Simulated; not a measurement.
Cd5Se2S3: results and run times by method

The system is a crystal of composition Cd5Se2S3. A run at the r²SCAN level (10 atoms, 10×10×10 k mesh) finished in 12 min, on 4 threads of an Arm Neoverse V1.

Cell: 10 atoms, space group I-4m2, edges of 15.372 Å, angles of 164°, 164° and 22.6°, 27.45 Å³ per atom. Single points with forces and stress, computed with an electronic-structure code. Settings: no spin polarisation. Each one ran with 4 threads of an Arm Neoverse V1.

Method  Basis        k mesh    Gap (eV)  Pressure (GPa)  Largest force (eV/Å)  Wall time  Notes
PBE     PAW, 420 eV  6×6×6     0.76      0.0             0.002                 17 s
r²SCAN  PAW, 500 eV  10×10×10  1.21      −1.4            0.013                 12 min     also bands on a path, DOS, Bader charges and populations

No ratio is drawn from the two times, since the runs differ in settings.

The r²SCAN run was launched with:
    dft run input.yaml --threads 4 --pin off --max-ram 8192MiB --backend cpu --events-out ev --progress --plain --runs-dir out

Times are wall-clock times, each measured once on a shared host, where other jobs can slow it. The program was a development build of December 2026, and later builds may differ in speed. Gaps are read on the k mesh, which can miss the band edges. Results belong to these settings; their convergence is not shown here.
